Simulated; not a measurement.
How long does CCSD(T) take for C2H10GeO2Si?

C2H10GeO2Si (SMILES CO[SiH](C)[O][GeH3]) has 16 atoms, and is taken here as neutral and with spin multiplicity 1. A run at the CCSD(T)/def2-SVP level (156 basis functions) finished in 57 s, on 2 threads of an Intel Xeon at 2.7 GHz. Every run below took under a minute.

Neighbour distances include: Ge–O 1.79 Å, Si–O 1.65 to 1.67 Å, Si–C 1.87 Å, C–O 1.41 Å. Single points, computed with an electronic-structure code. Each run used 2 threads of an Intel Xeon at 2.7 GHz.

Method   Basis                       Energy (hartree)  Correlation energy (hartree)  HOMO–LUMO gap (eV)  Dipole (D)  Wall time  Notes
PBE0     def2-SVPD (228 functions)   −2598.11540       –                             7.91                0.93        15 s       also forces
MP2      def2-TZVPP (354 functions)  −2597.02387       −1.20663                      –                   –           18 s       18 frozen orbitals
CCSD(T)  def2-SVP (156 functions)    −2596.23243       −1.06892                      –                   –           57 s       18 frozen orbitals

No ratio to PBE0/def2-SVPD is drawn for MP2/def2-TZVPP or CCSD(T)/def2-SVP, since the runs differ in settings.

Another geometry was used too. Neighbour distances include: Ge–O 1.75 Å, Si–O 1.62 to 1.64 Å, Si–C 1.89 Å, C–O 1.40 Å. Single point, run with an electronic-structure code. Settings: def2-SVP (156 functions); no search from other starts. r²SCAN-D4 took 3.3 s on 2 threads of an Intel Xeon at 2.7 GHz. Result: energy −2598.57907 hartree.

The CCSD(T)/def2-SVP run was launched with:
    dft run input.yaml --threads 2 --pin off --max-ram 5220MiB --events-out events.jsonl --progress --plain --runs-dir runs

Times are wall-clock times, each measured once on a shared host, where other jobs can slow it. The times of the program are those of a development build of December 2026. Unless noted, its times include a search for a lower state from other starts. The results hold for the settings shown, and need not be converged.
